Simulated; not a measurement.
What HF and r²SCANh cost for C5HF8GaO2

C5HF8GaO2 has 17 atoms, and is taken here with a charge of +1 and with spin multiplicity 2. A run at the r²SCANh-D3(BJ)-ATM/def2-mTZVPP level (376 basis functions) finished in 9.5 s, on one NVIDIA H100 GPU and 11 threads of an AMD EPYC 7R13 (Zen 3). Every run below took under a minute.

Neighbour distances include: Ga–F 1.74 Å, Ga–O 1.91 Å, C–F 1.33 Å, C–O 1.26 Å. Single point with forces, computed with an electronic-structure code. Settings: def2-mTZVPP (376 functions); unrestricted. r²SCANh-D3(BJ)-ATM took 9.5 s on one NVIDIA H100 GPU and 11 threads of an AMD EPYC 7R13 (Zen 3). Result: energy −3064.82657 hartree.

Another geometry was used too. Neighbour distances include: Ga–F 1.74 to 1.78 Å, Ga–O 1.88 to 1.93 Å, C–F 1.25 to 1.37 Å, C–O 1.27 to 1.28 Å. The geometry need not be a minimum. Single point, computed with an electronic-structure code. Settings: aug-pcseg-2 (772 functions); unrestricted. HF took 20 s on one NVIDIA H100 GPU and 11 threads of an AMD EPYC 7R13 (Zen 3). Result: energy −3058.63114 hartree.

⟨S²⟩ of the unrestricted determinant reaches 1.00, against 0.75 for a pure spin state.

The r²SCANh-D3(BJ)-ATM/def2-mTZVPP run was launched with:
    dft run in.yaml --threads 11 --pin off --events-out ev --progress --plain --max-ram 174080MiB --backend cuda --devices 0, --max-vram 75GiB

Times are wall-clock times, each measured once on a host shared with other jobs, which makes it rough. The program was a development build of December 2026, and later builds may differ in speed. Unless noted, its times include a search for a lower state from other starts. Results belong to these settings; their convergence is not shown here.
